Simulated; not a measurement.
# C3H4BClS: results and run times by method

C3H4BClS (SMILES CC#CB(S)Cl) has 10 atoms, and is taken here as neutral and with spin multiplicity 1. A run at the CCSD(T)/def2-TZVPP level (264 basis functions) finished in 3.0 min, on 4 threads of an Arm Neoverse V1.

Neighbour distances include: B–Cl 1.76 Å, B–S 1.79 Å, C–C 1.21 to 1.44 Å, B–C 1.50 Å. Single points, run with an electronic-structure code. Each run used 4 threads of an Arm Neoverse V1.

| Method | Basis | Energy (hartree) | Correlation energy (hartree) | HOMO–LUMO gap (eV) | Dipole (D) | Wall time | Notes |
| --- | --- | --- | --- | --- | --- | --- | --- |
| PBE-D4 | def2-TZVPP (264 functions) | −999.53023 | – | 4.13 | 1.88 | 2.7 s | also forces |
| r²SCAN-D4 | def2-TZVPP (264 functions) | −999.93416 | – | 4.57 | 1.98 | 6.0 s | also forces |
| B3LYP-D4 | def2-TZVPP (264 functions) | −1000.13132 | – | 5.71 | 1.87 | 5.5 s | also forces |
| PBE0-D4 | def2-TZVPP (264 functions) | −999.61365 | – | 6.11 | – | 3.5 s |  |
| ωB97X-V | def2-TZVPP (264 functions) | −999.90389 | – | 10.50 | – | 9.0 s |  |
| B2PLYP | def2-TZVPP (264 functions) | −999.69204 | – | – | – | 6.0 s | 14 frozen orbitals |
| MP2 | def2-QZVPP (488 functions) | −998.78906 | −0.99988 | – | – | 23 s | 14 frozen orbitals |
| CCSD(T) | def2-TZVPP (264 functions) | −998.78648 | −1.02660 | – | – | 3.0 min | 14 frozen orbitals |

At the same numerical settings on the same kind of machine, r²SCAN-D4/def2-TZVPP took about 2.3 times as long as PBE-D4/def2-TZVPP, and B3LYP-D4/def2-TZVPP about 2.1 times. No ratio to PBE-D4/def2-TZVPP is drawn for the other higher levels, since the runs differ in settings.

The CCSD(T)/def2-TZVPP run was launched with `dft run in.yaml --threads 4 --pin off --events-out ev --progress --plain --max-ram 10444MiB`.

Each time is the wall time of a single run on a host shared with other jobs, which makes it rough. The program was a development build of December 2026, and later builds may differ in speed. Unless noted, its times include a search for a lower state from other starts. Results belong to these settings; their convergence is not shown here.
